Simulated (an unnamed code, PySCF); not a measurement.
How long does CCSD(T) take for C5H10BNO?

C5H10BNO (SMILES CB1NC(=O)CC1C) has 18 atoms, and is taken here as neutral and with spin multiplicity 1. A run at the CCSD(T)/def2-SVP level (162 basis functions) needed 63 s in the unnamed code, on 4 threads of an Arm Neoverse V2.

Neighbour distances include: C–O 1.21 Å, C–N 1.40 Å, C–C 1.53 to 1.55 Å, B–N 1.42 Å. Single points, computed with the unnamed code. Each one ran with 4 threads of an Arm Neoverse V2.

Method   Basis                       Energy (hartree)  Correlation energy (hartree)  Wall time  Notes
MP2      def2-TZVPP (388 functions)  −350.74533        −1.36740                      13 s       8 frozen orbitals
CCSD(T)  def2-SVP (162 functions)    −350.21001        −1.22170                      63 s       8 frozen orbitals

No cost ratio is given, since the runs differ in settings.

Another geometry was used too. Neighbour distances include: C–O 1.21 Å, C–N 1.38 Å, B–N 1.41 Å, C–C 1.51 to 1.54 Å. NMR calculation with field gradients and fields on a grid, run with PySCF 2.14.0 (with in-house routines). Settings: pcSseg-1 (186 functions); density fitting; PBE0. Result: mean C shielding 131.7 ppm, mean H shielding 29.95 ppm, HOMO–LUMO gap 7.06 eV.

Another geometry was used too. Neighbour distances include: C–O 1.21 Å, C–N 1.38 Å, C–C 1.51 to 1.54 Å, B–N 1.41 Å. Single point, run with the unnamed code. Settings: def2-SVP (162 functions); no search from other starts. r²SCAN-D4 took 2.6 s on 4 threads of an Arm Neoverse V2. Result: energy −351.00004 hartree.

The CCSD(T)/def2-SVP run was launched with:
    dft run input.yaml --threads 4 --pin off --max-ram 7830MiB --events-out events.jsonl --progress --plain --runs-dir runs

Times are wall-clock times, each measured once on a host shared with other jobs, which makes it rough. The unnamed code was a development build of December 2026, and later builds may differ in speed. Unless noted, its times include a search for a lower state from other starts. Results belong to these settings; their convergence is not shown here.
